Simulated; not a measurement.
Cu4Br3 at 3 levels of theory: results, times and hardware

Cu4Br3 has 7 atoms, and is taken here as neutral and with spin multiplicity 2. A run at the PBE0-D4/def2-SVP level (220 basis functions) needed 33 s, on 4 threads of an Arm Neoverse V1, building on an earlier run. Every run below took under a minute.

Neighbour distances: Cu–Br 2.54 to 2.55 Å, Cu–Cu 2.41 to 2.47 Å. Single points, run with an electronic-structure code. Settings: def2-SVP (220 functions); unrestricted; no search from other starts; started from an earlier run. Hardware for each run: 4 threads of an Arm Neoverse V1.

Method     Energy (hartree)  Dipole (D)  Wall time  Notes
PBE-D4     −14280.82321      1.25        15 s       also forces
r²SCAN-D4  −14282.90685      –           33 s
PBE0-D4    −14281.10412      –           33 s

No ratio to PBE-D4 is drawn for r²SCAN-D4 or PBE0-D4, since the runs differ in settings.

The PBE0-D4 run was launched with:
    dft run in.yaml --threads 4 --pin off --events-out ev --progress --plain --max-ram 6963MiB

Each time is the wall time of a single run on a host shared with other jobs, which makes it rough. The program was a development build of December 2026, and later builds may differ in speed. Results belong to these settings; their convergence is not shown here.
